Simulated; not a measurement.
# BSiH3O at 6 levels of theory: results, times and hardware

BSiH3O has 6 atoms, and is taken here as neutral and with spin multiplicity 1. A run at the CCSD(T)/def2-TZVPP level (146 basis functions) needed 10 s, on 2 threads of an Arm Neoverse V1.

Neighbour distances include: B–Si 1.83 Å, B–O 1.35 Å, Si–H 1.65 Å, O–H 0.96 Å. Single points, computed with an electronic-structure code. Settings: def2-TZVPP (146 functions). Hardware for each run: 2 threads of an Arm Neoverse V1.
- PBE-D4: 1.1 s; energy −391.12202 hartree
- r²SCAN-D4: 2.4 s; energy −391.30538 hartree
- B3LYP-D4: 1.4 s; energy −391.41737 hartree
- PBE0-D4: 1.4 s; energy −391.15036 hartree, HOMO–LUMO gap 6.05 eV
- ωB97M-V: 4.9 s; energy −391.32787 hartree
- CCSD(T) (7 frozen orbitals): 10 s; energy −390.73798 hartree, correlation energy −0.51079 hartree

On like hardware and at like settings, r²SCAN-D4 took about 2.1 times as long as PBE-D4, ωB97M-V about 4.2 times and CCSD(T) about 8.7 times.

The CCSD(T) run was launched with `dft run in.yaml --threads 2 --pin off --events-out ev --progress --plain --max-ram 4352MiB`.

Times are wall-clock times, each measured once on a shared host, where other jobs can slow it. The program was a development build of December 2026, and later builds may differ in speed. Unless noted, its times include a search for a lower state from other starts. Results belong to these settings; their convergence is not shown here.
